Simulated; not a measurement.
# What r²SCAN and PBE0 cost for CHNSi

CHNSi (SMILES C1=N[SiH]=1) has 4 atoms, and is taken here as neutral and with spin multiplicity 1. A geometry optimisation at the PBE0-D4/def2-TZVP level (105 basis functions) took 14 s, on 2 threads of an Intel Xeon Platinum 8488C (Sapphire Rapids).

Neighbour distances: Si–N 1.84 Å, Si–C 1.89 Å, C–N 1.24 Å, Si–H 1.45 Å. Single points, computed with an electronic-structure code. Each one ran with 1 thread of an Arm Neoverse V1.

| Method | Basis | Energy (hartree) | Wall time | Notes |
| --- | --- | --- | --- | --- |
| r²SCAN-D4 | def2-SVP (51 functions) | −382.57492 | 1.0 s | no search from other starts |
| HF | STO-3G (20 functions) | −377.17475 | 0.08 s |  |

No ratio is drawn from the two times, since the runs differ in settings.

Neighbour distances at the start: Si–N 1.84 Å, Si–C 1.89 Å, C–N 1.24 Å, Si–H 1.45 Å. Geometry optimisation, computed with an electronic-structure code. Settings: def2-TZVP (105 functions). PBE0-D4 took 14 s on 2 threads of an Intel Xeon Platinum 8488C (Sapphire Rapids). Result: energy −382.67615 hartree, dipole 2.67 D.

The PBE0-D4/def2-TZVP run was launched with `dft run in.yaml --threads 2 --pin off --events-out ev --progress --plain --max-ram 4352MiB`.

Each time is the wall time of a single run on a host shared with other jobs, which makes it rough. The program was a development build of December 2026, and later builds may differ in speed. Unless noted, its times include a search for a lower state from other starts. Results belong to these settings; their convergence is not shown here.
